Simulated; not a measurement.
# What HF and r²SCAN cost for C2H3AlSn

C2H3AlSn (SMILES C#[C][AlH][SnH]) has 7 atoms, and is taken here as neutral and with spin multiplicity 1. A run at the r²SCAN-D4/def2-SVP level (87 basis functions) finished in 2.1 s, on 1 thread of an Intel Xeon Platinum 8259CL (Cascade Lake). Every run below took under ten seconds.

Neighbour distances include: Al–Sn 2.71 Å, Al–C 1.96 Å, C–C 1.21 Å, Sn–H 1.81 Å. Single points, run with an electronic-structure code. Each run used 1 thread of an Intel Xeon Platinum 8259CL (Cascade Lake).
- r²SCAN-D4 (def2-SVP, 87 functions; no search from other starts; core potential): 2.1 s; energy −534.50808 hartree
- HF (STO-3G, 49 functions): 0.95 s; energy −6278.72838 hartree

No cost ratio is given, since the runs differ in settings.

The r²SCAN-D4/def2-SVP run was launched with `dft run input.yaml --threads 1 --pin off --max-ram 2610MiB --events-out events.jsonl --progress --plain --runs-dir runs`.

Times are wall-clock times, each measured once on a host shared with other jobs, which makes it rough. The times of the program are those of a development build of December 2026. Unless noted, its times include a search for a lower state from other starts. The results hold for the settings shown, and need not be converged.
